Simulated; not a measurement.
# The cost of calculations on CH6OSn

CH6OSn has 9 atoms, and is taken here with a charge of +1 and with spin multiplicity 2. A run at the B2PLYP/def2-mTZVPP level (109 basis functions) finished in 19 s, on 4 threads of an Intel Xeon at 2.5 GHz. Every run below took under a minute.

Neighbour distances: Sn–O 1.97 Å, C–O 1.41 Å, Sn–H 1.70 to 1.71 Å, C–H 1.09 to 1.10 Å. Single points, run with an electronic-structure code. Settings: unrestricted; no search from other starts; core potential. Each run used 4 threads of an Intel Xeon at 2.5 GHz.

| Method | Basis | Energy (hartree) | Wall time | Notes |
| --- | --- | --- | --- | --- |
| PBE-D4 | def2-TZVP (148 functions) | −330.76711 | 9.0 s | started from an earlier run |
| r²SCAN-D4 | def2-TZVP (148 functions) | −330.92502 | 14 s | started from an earlier run |
| PBE0-D4 | def2-TZVP (148 functions) | −330.77828 | 9.0 s | started from an earlier run |
| B2PLYP | def2-mTZVPP (109 functions) | −330.51498 | 19 s | 6 frozen orbitals |

No ratio to PBE-D4/def2-TZVP is drawn for r²SCAN-D4/def2-TZVP, PBE0-D4/def2-TZVP or B2PLYP/def2-mTZVPP, because of different settings or a start from an earlier run.

The B2PLYP/def2-mTZVPP run was launched with `dft run in.yaml --threads 4 --pin off --events-out ev --progress --plain --max-ram 3916MiB`.

Each time is the wall time of a single run on a host shared with other jobs, which makes it rough. The program was a development build of December 2026, and later builds may differ in speed. The results hold for the settings shown, and need not be converged.
